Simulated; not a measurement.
# What HF and B3LYP cost for CH3ClOZn

CH3ClOZn (SMILES [OH][Zn][CH2]Cl) has 7 atoms, and is taken here as neutral and with spin multiplicity 3, which need not be its ground state. A run at the B3LYP/6-31G* level (91 basis functions) finished in 46 s, on 1 thread of an Arm Neoverse V2. Every run below took under a minute.

Neighbour distances include: Zn–O 1.77 Å, Zn–C 1.93 Å, C–Cl 1.80 Å, O–H 0.96 Å. Single points, run with an electronic-structure code. Settings: unrestricted. Each run used 1 thread of an Arm Neoverse V2.

| Method | Basis | Energy (hartree) | Wall time |
| --- | --- | --- | --- |
| HF | STO-3G (40 functions) | −2324.93860 | 4.8 s |
| B3LYP | 6-31G* (91 functions) | −2354.26944 | 46 s |

No ratio is drawn from the two times, since the runs differ in settings. ⟨S²⟩ of the unrestricted determinant reaches 2.63, against 2.00 for a pure spin state.

The B3LYP/6-31G* run was launched with `dft run in.yaml --threads 1 --pin off --max-ram 2610MiB --events-out events.jsonl --progress --plain --runs-dir runs`.

Times are wall-clock times, each measured once on a shared host, where other jobs can slow it. The times of the program are those of a development build of December 2026. Unless noted, its times include a search for a lower state from other starts. The results hold for the settings shown, and need not be converged.
